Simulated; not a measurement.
# What HF and r²SCAN cost for InSiNH5

InSiNH5 has 8 atoms, and is taken here as neutral and with spin multiplicity 2. A run at the r²SCAN-D4/def2-SVP level (83 basis functions) finished in 3.3 s, on 2 threads of an Intel Xeon at 2.7 GHz. Every run below took under ten seconds.

Neighbour distances: In–Si 3.07 Å, Si–N 1.72 Å, Si–H 1.48 Å, N–H 1.01 to 1.02 Å. No bond of normal length joins InSiNH4 and H, which come within 1.99 Å. Single points, computed with an electronic-structure code. Settings: unrestricted. Hardware for each run: 2 threads of an Intel Xeon at 2.7 GHz.
- r²SCAN-D4 (def2-SVP, 83 functions; no search from other starts; core potential): 3.3 s; energy −537.20232 hartree
- HF (STO-3G, 46 functions): 1.9 s; energy −6024.96605 hartree

No ratio is drawn from the two times, since the runs differ in settings. ⟨S²⟩ of the unrestricted determinant reaches 0.91, against 0.75 for a pure spin state.

The r²SCAN-D4/def2-SVP run was launched with `dft run input.yaml --threads 2 --pin off --max-ram 4350MiB --events-out events.jsonl --progress --plain --runs-dir runs`.

Each time is the wall time of a single run on a shared host, where other jobs can slow it. The times of the program are those of a development build of December 2026. Unless noted, its times include a search for a lower state from other starts. Results belong to these settings; their convergence is not shown here.
